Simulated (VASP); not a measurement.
Y3GeS2: results and run times by method

The system is a crystal of composition Y3GeS2. A run at the r²SCAN level (6 atoms, 12×12×4 k mesh) finished in 21 min in VASP, with 1 MPI rank on an AMD EPYC (Zen 5).

Cell: 6 atoms, space group P-3m1, edges of 4.027, 4.027 and 9.756 Å, angles of 90°, 90° and 120°, 22.84 Å³ per atom. Single points with forces and stress, run with VASP 6.6.1. Settings: no spin polarisation.

Method  Basis                        k mesh         Gap (eV)  Pressure (GPa)  Largest force (eV/Å)  Wall time  Hardware                                         Notes
PBE     PAW (Ge_d, S, Y_sv), 520 eV  6×6×2          none      −0.1            0.115                 68 s       1 MPI rank, Intel Xeon 6975P-C (Granite Rapids)
PBEsol  PAW (Ge_d, S, Y_sv), 550 eV  8×8×3 shifted  none      −2.9            0.424                 7.9 min    1 MPI rank, Intel Xeon                           symmetry off; also fields on a grid
r²SCAN  PAW (Ge_d, S, Y_sv), 550 eV  12×12×4        none      −0.1            0.016                 21 min     1 MPI rank, AMD EPYC (Zen 5)                     also fields on a grid

No ratio to PBE is drawn for r²SCAN, since the runs differ in hardware and settings. The time of r²SCAN includes a first step with PBE, which took 5.2 min.

Each step of the r²SCAN run was launched with:
    mpirun -np 1 vasp_std > vasp.out

Each time is the wall time of a single run on a host shared with other jobs, which makes it rough. The results hold for the settings shown, and need not be converged.
